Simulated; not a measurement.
# C5H5BrNP: results and run times by method

C5H5BrNP (SMILES Cc1cpcc(Br)n1) has 13 atoms, and is taken here as neutral and with spin multiplicity 1. A run at the CCSD(T)/def2-SVP level (159 basis functions) finished in 57 s, on 4 threads of an Arm Neoverse V2. Every run below took under a minute.

Neighbour distances include: C–Br 1.91 Å, C–P 1.73 Å, C–N 1.31 to 1.34 Å, C–C 1.39 to 1.50 Å. Single points, run with an electronic-structure code. Each one ran with 4 threads of an Arm Neoverse V2.

| Method | Basis | Energy (hartree) | Correlation energy (hartree) | Wall time | Notes |
| --- | --- | --- | --- | --- | --- |
| MP2 | def2-TZVPP (346 functions) | −3161.35095 | −1.41834 | 14 s | 20 frozen orbitals |
| CCSD(T) | def2-SVP (159 functions) | −3160.47799 | −1.25449 | 57 s | 20 frozen orbitals |

No ratio is drawn from the two times, since the runs differ in settings.

Another geometry was used too. Neighbour distances include: C–Br 1.93 Å, C–P 1.73 to 1.74 Å, C–N 1.31 to 1.32 Å, C–C 1.38 to 1.50 Å. Single point, computed with an electronic-structure code. Settings: def2-SVP (159 functions); no search from other starts. r²SCAN-D4 took 2.5 s on 4 threads of an Arm Neoverse V2. Result: energy −3163.01881 hartree.

The CCSD(T)/def2-SVP run was launched with `dft run input.yaml --threads 4 --pin off --max-ram 7830MiB --events-out events.jsonl --progress --plain --runs-dir runs`.

Each time is the wall time of a single run on a shared host, where other jobs can slow it. The times of the program are those of a development build of December 2026. Unless noted, its times include a search for a lower state from other starts. Results belong to these settings; their convergence is not shown here.
